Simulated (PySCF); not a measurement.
# C5H9FO: results and run times by method

C5H9FO (SMILES CC(F)=CCCO) has 16 atoms, and is taken here as neutral and with spin multiplicity 1. An NMR calculation at the PBE0/pcSseg-1 level (164 basis functions) took 18 s in PySCF, on 1 thread of an Arm Neoverse V2.

Neighbour distances include: C–F 1.36 Å, C–O 1.40 Å, C–C 1.32 to 1.53 Å, O–H 0.96 Å. NMR calculations with field gradients, computed with PySCF 2.14.0 (with in-house routines). Settings: pcSseg-1 (164 functions); density fitting.

| Method | Mean C shielding (ppm) | Mean H shielding (ppm) | HOMO–LUMO gap (eV) | Wall time | Hardware |
| --- | --- | --- | --- | --- | --- |
| PW91 | 100.2 | 28.80 | 5.46 | 34 s | 1 thread, Arm Neoverse V1 |
| PBE0 | 106.7 | 28.90 | 7.87 | 18 s | 1 thread, Arm Neoverse V2 |

No cost ratio is given, since the runs differ in hardware and settings.

Each time is the wall time of a single run on a host shared with other jobs, which makes it rough. Results belong to these settings; their convergence is not shown here.
